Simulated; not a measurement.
# C2H5Ge at 2 levels of theory: results, times and hardware

C2H5Ge (SMILES C[CH]=[GeH-]) has 8 atoms, and is taken here with a charge of −1 and with spin multiplicity 1. A run at the CCSD(T)/def2-SVPD level (118 basis functions) took 14 s, on 2 threads of an Arm Neoverse V1. Every run below took under a minute.

Neighbour distances: Ge–C 1.85 Å, C–C 1.50 Å, Ge–H 1.62 Å, C–H 1.10 to 1.11 Å. Single points, computed with an electronic-structure code. Hardware for each run: 2 threads of an Arm Neoverse V1.
- MP2 (def2-TZVPPD, 213 functions; 11 frozen orbitals): 5.1 s; energy −2154.59983 hartree, correlation energy −0.61982 hartree
- CCSD(T) (def2-SVPD, 118 functions; 11 frozen orbitals): 14 s; energy −2154.22986 hartree, correlation energy −0.59804 hartree

No cost ratio is given, since the runs differ in settings.

The CCSD(T)/def2-SVPD run was launched with `dft run input.yaml --threads 2 --pin off --max-ram 4350MiB --events-out events.jsonl --progress --plain --runs-dir runs`.

Times are wall-clock times, each measured once on a shared host, where other jobs can slow it. The times of the program are those of a development build of December 2026. Unless noted, its times include a search for a lower state from other starts. Results belong to these settings; their convergence is not shown here.
